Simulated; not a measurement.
# The cost of calculations on Al4H5

Al4H5 has 9 atoms, and is taken here with a charge of +1 and with spin multiplicity 1. A run at the CCSD(T)/def2-TZVPP level (238 basis functions) took 32 s, on 4 threads of an Arm Neoverse V1, building on an earlier run. Every run below took under a minute.

Neighbour distances: Al–Al 2.51 to 2.92 Å, Al–H 1.57 to 1.79 Å. Single points, computed with an electronic-structure code. Settings: no search from other starts; started from an earlier run. Each run used 4 threads of an Arm Neoverse V1.

| Method | Basis | Energy (hartree) | Correlation energy (hartree) | HOMO–LUMO gap (eV) | Wall time | Notes |
| --- | --- | --- | --- | --- | --- | --- |
| BLYP-D4 | def2-TZVP (178 functions) | −972.50307 | – | 2.11 | 1.9 s |  |
| PBE-D4 | def2-TZVP (178 functions) | −971.93327 | – | 2.07 | 2.0 s | also forces |
| r²SCAN-D4 | def2-TZVP (178 functions) | −972.35829 | – | 2.28 | 3.7 s |  |
| B3LYP-D4 | def2-TZVP (178 functions) | −972.58128 | – | 3.24 | 2.4 s |  |
| PBE0-D4 | def2-TZVP (178 functions) | −972.02112 | – | 3.49 | 2.4 s |  |
| r²SCANh-D4 | def2-TZVP (178 functions) | −972.35017 | – | 2.81 | 4.1 s |  |
| MP2 | def2-TZVP (178 functions) | −970.62398 | −0.28444 | – | 1.7 s | 20 frozen orbitals |
| CCSD(T) | def2-TZVPP (238 functions) | −970.71851 | −0.37771 | – | 32 s | 20 frozen orbitals |

No ratio to PBE-D4/def2-TZVP is drawn for the higher levels, since the runs differ in settings.

The CCSD(T)/def2-TZVPP run was launched with `dft run in.yaml --threads 4 --pin off --events-out ev --progress --plain --max-ram 4787MiB`.

Each time is the wall time of a single run on a host shared with other jobs, which makes it rough. The times of the program are those of a development build of December 2026. The results hold for the settings shown, and need not be converged.
